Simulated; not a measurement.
# Zr8NO15: results and run times by method

The system is a supercell of composition Zr8NO15 with a charge of +1 per cell. A run at the HSE06 level (24 atoms, 1×1×1 shifted k mesh) finished in 32 s, on 8 threads of an Arm Neoverse V2, building on an earlier run. Every run below took under a minute.

Cell: 24 atoms, edges of 7.358 Å, angles of 121°, 121° and 88.2°, 11.55 Å³ per atom. Single points with forces, run with an electronic-structure code. Settings: a 1×1×1 shifted k mesh; spin-polarised; total moment held. Each run used 8 threads of an Arm Neoverse V2.
- PBE (plane waves to 550 eV with PAW (an earlier set)): 5.1 s; gap 0.69 eV, largest force 0.007 eV/Å, net moment 2.00 μB
- r²SCAN (plane waves to 500 eV with PAW (an earlier set)): 8.2 s; gap 1.16 eV, largest force 0.391 eV/Å, net moment 2.00 μB
- HSE06 (plane waves to 420 eV with PAW (an earlier set); started from an earlier run; also populations, field gradients and analysis of states): 32 s; gap 2.28 eV, largest force 0.781 eV/Å, net moment 2.00 μB

No ratio to PBE is drawn for r²SCAN or HSE06, since the runs differ in settings.

The HSE06 run was launched with `dft run input.yaml --threads 8 --pin off --max-ram 18841MiB --backend cpu --events-out ev --progress --plain --runs-dir out`.

Times are wall-clock times, each measured once on a host shared with other jobs, which makes it rough. The times of the program are those of a development build of December 2026. With spin, its times can include a search for a lower state. Gaps lie between the cell's highest filled and lowest empty level on the k mesh. The 1×1×1 mesh is coarse, and a denser one would cost more. Results belong to these settings; their convergence is not shown here.
